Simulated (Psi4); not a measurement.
# Timings for C3H3N: HF, MP3 and more

C3H3N has 7 atoms, and is taken here with a charge of −1 and with spin multiplicity 2. A run at the MP3/6-311+G** level (106 basis functions) finished in 86 s in Psi4, on 1 thread of an AMD EPYC 7571. Every run below took under five minutes.

Neighbour distances: C–N 1.20 Å, C–C 1.27 to 1.43 Å, C–H 1.09 Å. Single points, computed with Psi4 1.11. Settings: 6-311+G** (106 functions); unrestricted.

| Method | Energy (hartree) | Correlation energy (hartree) | Wall time | Hardware | Notes |
| --- | --- | --- | --- | --- | --- |
| HF | −169.73312 | – | 7.8 s | 1 thread, Intel Xeon Platinum 8259CL (Cascade Lake) |  |
| DSD-PBEP86 | −170.45673 | – | 2.2 min | 1 thread, AMD EPYC 7571 | 4 frozen orbitals; density fitting for correlation |
| MP2 | −170.29209 | −0.55897 | 14 s | 1 thread, Intel Xeon Platinum 8259CL (Cascade Lake) | 4 frozen orbitals |
| MP3 | −170.31151 | −0.57839 | 86 s | 1 thread, AMD EPYC 7571 | 4 frozen orbitals |

No ratio to HF is drawn for DSD-PBEP86, MP2 or MP3, since the runs differ in hardware or settings.

The MP3 run was launched with `psi4 -i input.dat -o output.dat -n 1`.

Times are wall-clock times, each measured once on a shared host, where other jobs can slow it. Results belong to these settings; their convergence is not shown here.
